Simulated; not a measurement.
# How long does PBE0 take for Cd2H2Cl2?

Cd2H2Cl2 has 6 atoms, and is taken here with a charge of +1 and with spin multiplicity 2. A run at the PBE0-D4/def2-TZVP level (166 basis functions) needed 4.5 s, on 4 threads of an Arm Neoverse V2, building on an earlier run. Every run below took under ten seconds.

Neighbour distances: Cd–Cl 2.55 Å, Cd–H 1.68 Å. Single points, run with an electronic-structure code. Settings: def2-TZVP (166 functions); unrestricted; no search from other starts; core potential; started from an earlier run. Each one ran with 4 threads of an Arm Neoverse V2.
- PBE-D4: 3.5 s; energy −1256.53214 hartree
- r²SCAN-D4: 9.5 s; energy −1256.95553 hartree
- PBE0-D4: 4.5 s; energy −1256.57463 hartree

No ratio to PBE-D4 is drawn for r²SCAN-D4 or PBE0-D4, because of a start from an earlier run.

The PBE0-D4 run was launched with `dft run in.yaml --threads 4 --pin off --events-out ev --progress --plain --max-ram 3916MiB`.

Each time is the wall time of a single run on a shared host, where other jobs can slow it. The program was a development build of December 2026, and later builds may differ in speed. The results hold for the settings shown, and need not be converged.
